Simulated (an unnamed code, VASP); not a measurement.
# How long does HSE06 take for TiTe2?

The system is a crystal of composition TiTe2. A run at the HSE06 level (3 atoms, 4×4×4 k mesh) needed 32 min in VASP, with 8 MPI ranks on an Intel Xeon Platinum 8375C (Ice Lake).

Cell: 3 atoms, space group R-3m, edges of 7.206 Å, angles of 30.4°, 28.26 Å³ per atom. Single points with forces and stress, computed with VASP 6.6.1. Settings: no spin polarisation.

| Method | Basis | k mesh | Gap (eV) | Pressure (GPa) | Largest force (eV/Å) | Wall time | Hardware |
| --- | --- | --- | --- | --- | --- | --- | --- |
| PBE | PAW (Te, Ti_sv), 520 eV | 6×6×6 | none | 1.0 | 0.114 | 5.2 min | 1 MPI rank, Intel Xeon Platinum 8259CL (Cascade Lake) |
| r²SCAN | PAW (Te, Ti_sv), 520 eV | 8×8×8 | none | 1.1 | 0.013 | 11 min | 1 MPI rank, Intel Xeon 6975P-C (Granite Rapids) |
| HSE06 | PAW (Te, Ti_sv), 450 eV | 4×4×4 | none | −0.7 | 0.116 | 32 min | 8 MPI ranks, Intel Xeon Platinum 8375C (Ice Lake) |

No ratio to PBE is drawn for r²SCAN or HSE06, since the runs differ in hardware and settings. The times of r²SCAN and HSE06 include a first step with PBE, which took 2.0 min and 31 s.

The cell is the same as above. Single points with forces and stress, computed with the unnamed code. Settings: no spin polarisation.

| Method | Basis | k mesh | Gap (eV) | Pressure (GPa) | Largest force (eV/Å) | Notes |
| --- | --- | --- | --- | --- | --- | --- |
| PBE | PAW, 420 eV | 6×6×6 | none | 1.0 | 0.107 |  |
| r²SCAN | PAW, 500 eV | 8×8×8 | none | 1.0 | 0.030 | also bands on a path |
| HSE06 | PAW, 420 eV | 6×6×6 | none | −0.2 | 0.181 |  |

No ratio to PBE is drawn for r²SCAN or HSE06, since the runs differ in hardware or settings.

Starting cell: 3 atoms, space group R-3m, edges of 7.083 Å, angles of 30.1°, 26.46 Å³ per atom. Relaxation of cell and atoms, run with the unnamed code. Further output: fields on a grid. Settings: plane waves to 500 eV with PAW; an 8×8×8 k mesh; no spin polarisation; r²SCAN+rVV10. Result: relaxed volume 28.26 Å³/atom, no gap.

Each step of the HSE06 (VASP) run was launched with `mpirun -np 8 vasp_std > vasp.out`.

Each time is the wall time of a single run on a shared host, where other jobs can slow it. The unnamed code was a development build of December 2026. The 4×4×4 mesh is coarse, and a denser one would cost more. Results belong to these settings; their convergence is not shown here.
